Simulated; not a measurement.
What r²SCAN and HSE06 cost for BeB62N64

The system is a supercell of composition BeB62N64 with a charge of −4 per cell. A run at the HSE06 level (127 atoms, 1×1×1 shifted k mesh) needed 15 s, on one NVIDIA H100 GPU and 4 threads of an AMD EPYC 7R13 (Zen 3). Every run below took under a minute.

Cell: 127 atoms, edges of 9.953, 9.953 and 12.991 Å, angles of 90°, 90° and 120°, 8.78 Å³ per atom. Single points with forces, run with an electronic-structure code. Settings: a 1×1×1 shifted k mesh; no spin polarisation. Each run used one NVIDIA H100 GPU and 4 threads of an AMD EPYC 7R13 (Zen 3).

Method  Basis                         Gap (eV)  Largest force (eV/Å)  Wall time
r²SCAN  PAW (an earlier set), 500 eV  1.50      0.303                 3.3 s
HSE06   PAW (an earlier set), 420 eV  2.34      0.421                 15 s

No cost ratio is given, since the runs differ in settings.

Each time is the wall time of a single run on a host shared with other jobs, which makes it rough. Other jobs may have used the GPU too. The times of the program are those of a development build of December 2026. Gaps lie between the cell's highest filled and lowest empty level on the k mesh. The 1×1×1 mesh is coarse, and a denser one would cost more. Results belong to these settings; their convergence is not shown here.
